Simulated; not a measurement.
# The cost of calculations on CsPbF3

The system is a crystal of composition CsPbF3. A run at the HSE06 level (5 atoms, 4×4×4 k mesh) finished in 46 s, on one NVIDIA H100 GPU and 2 threads of an AMD EPYC 7R13 (Zen 3).

Cell: 5 atoms, space group Pm-3m, edges of 4.834 Å, angles of 90°, 22.60 Å³ per atom. Single points with forces and stress, computed with an electronic-structure code. Settings: no spin polarisation.

| Method | Basis | k mesh | Gap (eV) | Pressure (GPa) | Wall time | Hardware | Notes |
| --- | --- | --- | --- | --- | --- | --- | --- |
| PBE | PAW, 420 eV | 6×6×6 | 2.79 | 1.9 | 2.6 s | 2 threads, Arm Neoverse V1 | also bands on a path |
| r²SCAN | PAW, 500 eV | 4×4×4 | 3.18 | 0.0 | 3.2 s | 2 threads, Arm Neoverse V1 |  |
| HF | PAW, 420 eV | 4×4×4 | 10.08 | 3.4 | 93 s | 1 × NVIDIA H100 + 2 threads, AMD EPYC 7R13 (Zen 3) | also bands on a path |
| HSE06 | PAW, 420 eV | 4×4×4 | 3.82 | 0.9 | 46 s | 1 × NVIDIA H100 + 2 threads, AMD EPYC 7R13 (Zen 3) | also bands on a path |
| PBE0 | PAW, 420 eV | 4×4×4 | 4.51 | 0.9 | 25 s | 1 × NVIDIA H100 + 2 threads, AMD EPYC 7R13 (Zen 3) | also bands on a path |

No ratio to PBE is drawn for r²SCAN, HSE06 or PBE0, since the runs differ in hardware or settings.

Starting cell: 5 atoms, space group Pm-3m, edges of 4.905 Å, angles of 90°, 23.61 Å³ per atom. Relaxations of cell and atoms, computed with an electronic-structure code. Settings: a 6×6×6 k mesh; no spin polarisation. Each one ran with 2 threads of an AMD EPYC 7R13 (Zen 3).

| Method | Basis | Relaxed volume (Å³/atom) | Gap (eV) | Wall time |
| --- | --- | --- | --- | --- |
| LDA | PAW, 420 eV | 21.16 | 2.33 | 10 s |
| r²SCAN | PAW, 500 eV | 22.60 | 3.19 | 13 s |

No cost ratio is given, since the runs differ in settings.

The r²SCAN (relaxation) run was launched with `dft run input.yaml --threads 2 --pin off --max-ram 29491MiB --backend cpu --events-out ev --progress --plain --runs-dir out`.

Times are wall-clock times, each measured once on a host shared with other jobs, which makes it rough. Other jobs may have used the GPU too. The times of the program are those of a development build of December 2026. Gaps are read on the k mesh, which can miss the band edges. The results hold for the settings shown, and need not be converged.
